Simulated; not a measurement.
# The cost of calculations on TeSe2

The system is a crystal of composition TeSe2. A relaxation of cell and atoms at the r²SCAN+rVV10 level (6 atoms, 6×6×6 k mesh) finished in 2.3 min, on 2 threads of an AMD EPYC 7R13 (Zen 3). Every run below took under five minutes.

Starting cell: 6 atoms, space group I-42d, edges of 5.725 Å, angles of 111.7°, 111.7° and 105.1°, 23.97 Å³ per atom. Relaxation of cell and atoms, computed with an electronic-structure code. Settings: plane waves to 500 eV with PAW; a 6×6×6 k mesh; no spin polarisation. r²SCAN+rVV10 took 2.3 min on 2 threads of an AMD EPYC 7R13 (Zen 3). Result: relaxed volume 27.28 Å³/atom, no gap.

Starting cell: 6 atoms, space group I-42d, edges of 6.465 Å, angles of 121.4°, 121.4° and 87.6°, 31.13 Å³ per atom. Relaxation of cell and atoms, computed with an electronic-structure code. Settings: plane waves to 420 eV with PAW; a 6×6×6 k mesh; no spin polarisation. PBEsol took 3.4 min on 2 threads of an AMD EPYC 7R13 (Zen 3). Result: relaxed volume 23.97 Å³/atom, no gap.

The r²SCAN+rVV10 run was launched with `dft run input.yaml --threads 2 --pin off --max-ram 29491MiB --backend cpu --events-out ev --progress --plain --runs-dir out`.

Each time is the wall time of a single run on a shared host, where other jobs can slow it. The program was a development build of December 2026, and later builds may differ in speed. Results belong to these settings; their convergence is not shown here.
